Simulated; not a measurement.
# How long does CCSD(T) take for Al2H4S?

Al2H4S has 7 atoms, and is taken here as neutral and with spin multiplicity 1. A run at the CCSD(T)/def2-TZVPP level (182 basis functions) took 17 s, on 2 threads of an Intel Xeon Platinum 8175M (Skylake). Every run below took under a minute.

Neighbour distances: Al–S 2.20 Å, Al–Al 2.58 Å, S–H 1.34 Å, Al–H 1.59 Å. Single points, run with an electronic-structure code. Settings: def2-TZVPP (182 functions). Hardware for each run: 2 threads of an Intel Xeon Platinum 8175M (Skylake).
- PBE-D4: 2.0 s; energy −885.04306 hartree
- r²SCAN-D4: 3.5 s; energy −885.40801 hartree
- B3LYP-D4: 2.7 s; energy −885.57076 hartree
- PBE0-D4: 2.7 s; energy −885.12551 hartree, HOMO–LUMO gap 4.85 eV
- ωB97M-V: 7.5 s; energy −885.42235 hartree
- CCSD(T) (15 frozen orbitals): 17 s; energy −884.14262 hartree, correlation energy −0.39837 hartree

On like hardware and at like settings, r²SCAN-D4 took about 1.7 times as long as PBE-D4, ωB97M-V about 3.8 times and CCSD(T) about 8.5 times.

The CCSD(T) run was launched with `dft run in.yaml --threads 2 --pin off --events-out ev --progress --plain --max-ram 4352MiB`.

Times are wall-clock times, each measured once on a shared host, where other jobs can slow it. The program was a development build of December 2026, and later builds may differ in speed. Unless noted, its times include a search for a lower state from other starts. Results belong to these settings; their convergence is not shown here.
